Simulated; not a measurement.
# Timings for CrTe: PBE, HSE06 and more

The system is a crystal of composition CrTe. A run at the HSE06 level (2 atoms, 6×6×6 k mesh) needed 87 s, on 1 thread of an Intel Xeon at 2.6 GHz (Ice Lake). Every run below took under five minutes.

Cell: 2 atoms, space group Fm-3m, edges of 4.045 Å, angles of 60°, 23.41 Å³ per atom. Single points with forces, stress and populations, run with an electronic-structure code. Settings: spin-polarised.
- PBE (plane waves to 420 eV with PAW; 16×16×16 mesh; also fields on a grid): 22 s on 1 thread of an Arm Neoverse V1; no gap, pressure 0.1 GPa, net moment 3.99 μB
- r²SCAN (plane waves to 500 eV with PAW; 12×12×12 mesh): 23 s on 1 thread of an Intel Xeon at 2.6 GHz (Ice Lake); no gap, pressure 0.4 GPa, net moment 4.00 μB
- HSE06 (plane waves to 420 eV with PAW; 6×6×6 mesh; also fields on a grid): 87 s on 1 thread of an Intel Xeon at 2.6 GHz (Ice Lake); no gap, pressure 0.2 GPa, net moment 4.00 μB

No ratio to PBE is drawn for r²SCAN or HSE06, since the runs differ in hardware and settings.

Starting cell: 2 atoms, space group Fm-3m, edges of 3.882 Å, angles of 60°, 20.68 Å³ per atom. Relaxation of cell and atoms, run with an electronic-structure code. Further output: populations. Settings: plane waves to 500 eV with PAW; a 6×6×6 k mesh; spin-polarised. r²SCAN took 11 s on 1 thread of an AMD EPYC 9R45 (Zen 5). Result: relaxed volume 23.62 Å³/atom, no gap, net moment 4.00 μB.

The HSE06 run was launched with `dft run input.yaml --threads 1 --pin off --max-ram 2560MiB --backend cpu --events-out ev --progress --plain --runs-dir out`.

Each time is the wall time of a single run on a shared host, where other jobs can slow it. The program was a development build of December 2026, and later builds may differ in speed. With spin, its times can include a search for a lower state. Some runs may not have reached the lowest state. The results hold for the settings shown, and need not be converged.
